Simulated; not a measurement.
# Timings for GeSiC2: PBEsol and HSE06

The system is a periodic cell of composition GeSiC2. A run at the HSE06 level (128 atoms, 1×1×1 k mesh) took 39 s, on one NVIDIA GB200 GPU and 8 threads of an Arm Neoverse V2. Every run below took under a minute.

Cell: 128 atoms, space group P1, edges of 12.616 Å, angles of 60°, 11.09 Å³ per atom. Single point with forces, populations and analysis of states, run with an electronic-structure code. Settings: plane waves to 420 eV with PAW; a 1×1×1 k mesh; no spin polarisation. HSE06 took 39 s on one NVIDIA GB200 GPU and 8 threads of an Arm Neoverse V2. Result: gap 2.33 eV, largest force 0.125 eV/Å.

Starting cell: 128 atoms, space group P1, edges of 12.617 Å, angles of 60°, 11.10 Å³ per atom. Relaxation of the atoms and part of the cell, computed with an electronic-structure code. Further output: populations. Settings: plane waves to 420 eV with PAW; a 1×1×1 shifted k mesh; no spin polarisation. PBEsol took 5.7 s on one NVIDIA GB200 GPU and 8 threads of an Arm Neoverse V2. Result: relaxed volume 11.09 Å³/atom, gap 2.33 eV.

The HSE06 run was launched with `dft run in.yaml --threads 8 --pin off --max-ram 118750MiB --runs-dir r --events-out ev --progress --plain --backend cuda --devices 0, --max-vram 170GiB`.

Each time is the wall time of a single run on a shared host, where other jobs can slow it. Other jobs may have used the GPU too. The program was a development build of December 2026, and later builds may differ in speed. Gaps are read on the k mesh, which can miss the band edges. Results belong to these settings; their convergence is not shown here.
